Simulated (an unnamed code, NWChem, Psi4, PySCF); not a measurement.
# What PBE and CCSD(T) cost for C5H10

C5H10 (SMILES C=CC(C)C) has 15 atoms, and is taken here as neutral and with spin multiplicity 3, which need not be its ground state. A run at the CCSD(T)/def2-SVP level (120 basis functions) took 6.3 min in the unnamed code, on 1 thread of an Arm Neoverse V2.

Neighbour distances: C–C 1.33 to 1.53 Å, C–H 1.08 to 1.10 Å. Single points, computed with the unnamed code. Settings: def2-SVP (120 functions); unrestricted. Each one ran with 1 thread of an Arm Neoverse V2.

| Method | Energy (hartree) | Correlation energy (hartree) | Wall time | Notes |
| --- | --- | --- | --- | --- |
| BLYP | −196.08210 | – | 19 s |  |
| PBE | −195.93143 | – | 18 s |  |
| r²SCAN | −196.09751 | – | 35 s |  |
| HF | −194.87036 | – | 11 s |  |
| B3LYP | −196.22388 | – | 23 s |  |
| CAM-B3LYP | −196.09542 | – | 28 s |  |
| PBE0 | −195.98029 | – | 26 s |  |
| B2PLYP | −195.97518 | – | 29 s | 5 frozen orbitals |
| MP2 | −195.53155 | −0.66119 | 12 s | 5 frozen orbitals |
| CCSD(T) | −195.62550 | −0.75515 | 6.3 min | 5 frozen orbitals |

No ratio to PBE is drawn for the higher levels, because of different settings or searches for a lower state. MP2 gives 88 % of the correlation energy of CCSD(T).

The geometry is the same as above. Single points, run with Psi4 1.11. Settings: def2-SVP (120 functions); unrestricted.

| Method | Energy (hartree) | Correlation energy (hartree) | Dipole (D) | Hardware | Notes |
| --- | --- | --- | --- | --- | --- |
| PBE | −195.93143 | – | 0.25 | 1 thread, Intel Xeon Platinum 8488C (Sapphire Rapids) | also forces |
| r²SCAN | −196.09752 | – | 0.22 | 1 thread, AMD EPYC 9R45 (Zen 5) | also forces |
| HF | −194.87036 | – | 0.13 | 1 thread, Intel Xeon 6975P-C (Granite Rapids) |  |
| ωB97M-V | −196.08829 | – | 0.21 | 1 thread, AMD EPYC 7R43 (Zen 3) |  |
| DSD-PBEP86 | −195.76272 | – | – | 1 thread, Intel Xeon Platinum 8375C (Ice Lake) | 5 frozen orbitals; density fitting for correlation |
| MP2 | −195.53155 | −0.66119 | – | 1 thread, Intel Xeon 6975P-C (Granite Rapids) | 5 frozen orbitals |
| MP3 | −195.59499 | −0.72464 | – | 1 thread, Intel Xeon Platinum 8375C (Ice Lake) | 5 frozen orbitals |

No ratio to PBE is drawn for the higher levels, since the runs differ in hardware and settings.

The geometry is the same as above. Single points, run with PySCF 2.14.0. Settings: def2-SVP (120 functions); unrestricted.

| Method | Energy (hartree) | Dipole (D) | Hardware | Notes |
| --- | --- | --- | --- | --- |
| PBE | −195.93143 | 0.25 | 1 thread, Arm Neoverse V1 |  |
| r²SCAN | −196.09750 | 0.22 | 1 thread, Arm Neoverse V1 |  |
| PBE0 | −195.98029 | 0.21 | 1 thread, Arm Neoverse V2 |  |
| B2PLYP | −195.97518 | – | 1 thread, Arm Neoverse V2 | 5 frozen orbitals |

The geometry is the same as above. Single points, run with NWChem 7.3.0. Settings: def2-SVP (120 functions); unrestricted.

| Method | Energy (hartree) | Correlation energy (hartree) | Dipole (D) | Hardware | Notes |
| --- | --- | --- | --- | --- | --- |
| revPBE | −196.15573 | – | 0.23 | 1 thread, Intel Xeon Platinum 8581C (Emerald Rapids) |  |
| r²SCAN | −196.09748 | – | 0.22 | 1 thread, Intel Xeon Platinum 8581C (Emerald Rapids) |  |
| HF | −194.87036 | – | 0.13 | 1 thread, Intel Xeon 6975P-C (Granite Rapids) |  |
| PBE0 | −195.98029 | – | 0.21 | 1 thread, Intel Xeon Platinum 8581C (Emerald Rapids) |  |
| B2PLYP | −195.97518 | – | – | 1 thread, AMD EPYC 9R45 (Zen 5) | 5 frozen orbitals |
| MP2 | −195.53155 | −0.66119 | – | 1 thread, Intel Xeon 6975P-C (Granite Rapids) | 5 frozen orbitals |

The CCSD(T) run was launched with `dft run run.yaml --threads 1 --pin off --max-ram 3480MiB --events-out events.jsonl --progress --plain --runs-dir runs`.

Times are wall-clock times, each measured once on a shared host, where other jobs can slow it. The times of the unnamed code are those of a development build of December 2026. Unless noted, its times include a search for a lower state from other starts. The results hold for the settings shown, and need not be converged.
